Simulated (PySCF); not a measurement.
# How long does B3LYP take for C9H22O3Si?

C9H22O3Si (SMILES CC(C)O[SiH](OC(C)C)OC(C)C) has 35 atoms, and is taken here as neutral and with spin multiplicity 1. An NMR calculation at the B3LYP/pcSseg-1 level (338 basis functions) needed 64 s in PySCF, on 2 threads of an Intel Xeon 6975P-C (Granite Rapids). Every run below took under five minutes.

Neighbour distances include: Si–O 1.65 Å, C–O 1.42 Å, C–C 1.52 Å, Si–H 1.49 Å. NMR calculations, computed with PySCF 2.14.0 (with in-house routines). Settings: pcSseg-1 (338 functions); density fitting. Each one ran with 2 threads of an Intel Xeon 6975P-C (Granite Rapids).

| Method | Mean C shielding (ppm) | Mean H shielding (ppm) | HOMO–LUMO gap (eV) | Wall time | Notes |
| --- | --- | --- | --- | --- | --- |
| B3LYP | 138.4 | 29.63 | 8.77 | 64 s |  |
| PBE0 | 144.6 | 29.52 | 9.31 | 71 s | also fields on a grid |

No cost ratio is given, since the runs differ in settings.

Times are wall-clock times, each measured once on a host shared with other jobs, which makes it rough. Results belong to these settings; their convergence is not shown here.
